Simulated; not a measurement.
# C5H6BNO: results and run times by method

C5H6BNO (SMILES NB1C=CC(C=O)=C1) has 14 atoms, and is taken here as neutral and with spin multiplicity 1. A run at the CCSD(T)/def2-SVP level (142 basis functions) needed 53 s, on 2 threads of an Intel Xeon at 2.7 GHz. Every run below took under a minute.

Neighbour distances include: C–O 1.21 Å, C–C 1.35 to 1.50 Å, B–N 1.39 Å, B–C 1.58 to 1.60 Å. Single points, computed with an electronic-structure code. Each run used 2 threads of an Intel Xeon at 2.7 GHz.

| Method | Basis | Energy (hartree) | Correlation energy (hartree) | Wall time | Notes |
| --- | --- | --- | --- | --- | --- |
| MP2 | def2-TZVPP (332 functions) | −348.27750 | −1.30559 | 20 s | 8 frozen orbitals |
| CCSD(T) | def2-SVP (142 functions) | −347.74132 | −1.16228 | 53 s | 8 frozen orbitals |

No cost ratio is given, since the runs differ in settings.

Another geometry was used too. Neighbour distances include: C–O 1.21 Å, C–C 1.34 to 1.48 Å, B–N 1.38 Å, B–C 1.57 to 1.59 Å. Single point, run with an electronic-structure code. Settings: def2-SVP (142 functions); no search from other starts. r²SCAN-D4 took 2.6 s on 2 threads of an Intel Xeon at 2.7 GHz. Result: energy −348.51424 hartree, HOMO–LUMO gap 2.49 eV.

The CCSD(T)/def2-SVP run was launched with `dft run input.yaml --threads 2 --pin off --max-ram 5220MiB --events-out events.jsonl --progress --plain --runs-dir runs`.

Each time is the wall time of a single run on a host shared with other jobs, which makes it rough. The program was a development build of December 2026, and later builds may differ in speed. Unless noted, its times include a search for a lower state from other starts. Results belong to these settings; their convergence is not shown here.
